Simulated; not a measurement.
The cost of calculations on C11H11W

C11H11W has 23 atoms, and is taken here with a charge of +1 and with spin multiplicity 1. A run at the PBE0-D4/def2-TZVP level (447 basis functions) needed 42 s, on 4 threads of an Intel Xeon at 2.5 GHz. Every run below took under a minute.

Neighbour distances: W–C 2.24 to 2.32 Å, C–C 1.44 Å, C–H 1.10 Å. Single points, run with an electronic-structure code. Settings: def2-TZVP (447 functions); no search from other starts; core potential. Hardware for each run: 4 threads of an Intel Xeon at 2.5 GHz.

Method     Energy (hartree)  HOMO–LUMO gap (eV)  Wall time  Notes
PBE-D4     −492.33332        0.55                20 s       started from an earlier run
r²SCAN-D4  −492.61291        0.79                33 s       started from an earlier run
PBE0-D4    −492.32705        2.61                42 s

No ratio to PBE-D4 is drawn for r²SCAN-D4 or PBE0-D4, because of different settings or a start from an earlier run.

The PBE0-D4 run was launched with:
    dft run in.yaml --threads 4 --pin off --events-out ev --progress --plain --max-ram 6963MiB

Each time is the wall time of a single run on a shared host, where other jobs can slow it. The times of the program are those of a development build of December 2026. The results hold for the settings shown, and need not be converged.
